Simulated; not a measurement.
# CHGeN at 2 levels of theory: results, times and hardware

CHGeN has 4 atoms, and is taken here as neutral and with spin multiplicity 1. A run at the r²SCAN-D4/def2-SVP level (65 basis functions) took 1.4 s, on 1 thread of an Arm Neoverse V1. Every run below took under ten seconds.

Neighbour distances: Ge–N 1.70 Å, C–N 1.25 Å, C–H 1.10 Å. Single points, computed with an electronic-structure code. Hardware for each run: 1 thread of an Arm Neoverse V1.

| Method | Basis | Energy (hartree) | Wall time | Notes |
| --- | --- | --- | --- | --- |
| r²SCAN-D4 | def2-SVP (65 functions) | −2169.96380 | 1.4 s | no search from other starts |
| HF | STO-3G (29 functions) | −2143.32778 | 0.16 s |  |

No ratio is drawn from the two times, since the runs differ in settings.

The r²SCAN-D4/def2-SVP run was launched with `dft run input.yaml --threads 1 --pin off --max-ram 2610MiB --events-out events.jsonl --progress --plain --runs-dir runs`.

Each time is the wall time of a single run on a host shared with other jobs, which makes it rough. The program was a development build of December 2026, and later builds may differ in speed. Unless noted, its times include a search for a lower state from other starts. Results belong to these settings; their convergence is not shown here.
